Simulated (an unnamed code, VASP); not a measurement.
# How long does G₀W₀@r²SCAN take for MgS?

The system is a crystal of composition MgS. A run at the G₀W₀@r²SCAN level (2 atoms, 5×5×4 k mesh) took 20 min in VASP, with 1 MPI rank on an Intel Xeon Platinum 8488C (Sapphire Rapids).

Cell: 2 atoms, space group P-6m2, edges of 3.611, 3.611 and 3.305 Å, angles of 90°, 90° and 120°, 18.66 Å³ per atom. Single points, run with VASP 6.6.1. Settings: no spin polarisation.

| Method | Basis | k mesh | Gap (eV) | Pressure (GPa) | Wall time | Hardware | Notes |
| --- | --- | --- | --- | --- | --- | --- | --- |
| PBE | PAW (Mg, S), 520 eV | 9×9×8 | 1.27 | −0.3 | 16 s | 1 MPI rank, Intel Xeon 6975P-C (Granite Rapids) | also forces and stress |
| HF | PAW (Mg, S), 520 eV | 5×5×4 | 8.54 | 2.1 | 14 min | 1 MPI rank, Intel Xeon Platinum 8259CL (Cascade Lake) | also forces, stress and fields on a grid |
| B3LYP | PAW (Mg, S), 520 eV | 5×5×4 | 3.04 | 0.5 | 3.5 min | 1 MPI rank, Intel Xeon 6975P-C (Granite Rapids) | also forces and stress |
| G₀W₀@r²SCAN | PAW (Mg_GW, S_GW), 500 eV | 5×5×4 | 3.23 | – | 20 min | 1 MPI rank, Intel Xeon Platinum 8488C (Sapphire Rapids) | 359 bands; screening to 200 eV; PRECFOCK = Fast |
| evGW@PBEsol | PAW (Mg_GW, S_GW), 500 eV | 5×5×4 | 3.40 | – | 28 min | 1 MPI rank, Intel Xeon Platinum 8488C (Sapphire Rapids) | 159 bands; screening to 150 eV; 4 iterations; PRECFOCK = Fast |
| evGW₀@LDA | PAW (Mg_GW, S_GW), 450 eV | 5×5×4 | 2.91 | – | 15 min | 1 MPI rank, Intel Xeon 6975P-C (Granite Rapids) | 129 bands; screening to 100 eV; 4 iterations; PRECFOCK = Fast |

No ratio to PBE is drawn for the higher levels, since the runs differ in hardware or settings. The 3.23 eV of G₀W₀@r²SCAN is a quasiparticle gap; its starting point has 2.06 eV. The times of HF and B3LYP include a first step with PBE, which took 16 s and 5.0 s. Of the 15 min for evGW₀@LDA, the GW step itself took 14 min. A busy host probably lengthened the run of evGW₀@LDA.

The starting cell is the same as above. Relaxations of cell and atoms, run with the unnamed code. Settings: plane waves to 420 eV with PAW; a 5×5×4 k mesh; no spin polarisation. Each one ran with one NVIDIA H100 GPU and 2 threads of an AMD EPYC 7R13 (Zen 3).

| Method | Relaxed volume (Å³/atom) | Gap (eV) |
| --- | --- | --- |
| HF | 19.32 | 8.58 |
| PBE0 | 18.34 | 3.20 |

Each step of the G₀W₀@r²SCAN run was launched with `mpirun -np 1 vasp_std > vasp.out`.

Times are wall-clock times, each measured once on a host shared with other jobs, which makes it rough. The unnamed code was a development build of December 2026. Gaps are read on the k mesh, which can miss the band edges. The results hold for the settings shown, and need not be converged.
